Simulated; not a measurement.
# How long does r²SCAN take for Sn2Ge3Se5?

The system is a crystal of composition Sn2Ge3Se5. A run at the r²SCAN level (10 atoms, 12×12×12 k mesh) finished in 11 min, on 4 threads of an Intel Xeon at 2.5 GHz (Skylake/Cascade Lake).

Cell: 10 atoms, space group I4/mmm, edges of 15.067 Å, angles of 164.2°, 164.2° and 22.4°, 25.28 Å³ per atom. Single points with forces, stress, bands on a path, DOS, Bader charges, populations and fields on a grid, run with an electronic-structure code. Settings: a 12×12×12 k mesh; no spin polarisation. Each run used 4 threads of an Intel Xeon at 2.5 GHz (Skylake/Cascade Lake).

| Method | Basis | Gap (eV) | Pressure (GPa) | Largest force (eV/Å) | Wall time |
| --- | --- | --- | --- | --- | --- |
| PBE | PAW, 420 eV | none | 0.0 | 0.003 | 6.1 min |
| PBEsol | PAW, 420 eV | none | −2.9 | 0.058 | 6.3 min |
| r²SCAN | PAW, 500 eV | none | −1.2 | 0.153 | 11 min |

No ratio to PBE is drawn for r²SCAN, since the runs differ in settings.

The r²SCAN run was launched with `dft run input.yaml --threads 4 --pin off --max-ram 8192MiB --backend cpu --events-out ev --progress --plain --runs-dir out`.

Times are wall-clock times, each measured once on a host shared with other jobs, which makes it rough. The program was a development build of December 2026, and later builds may differ in speed. The results hold for the settings shown, and need not be converged.
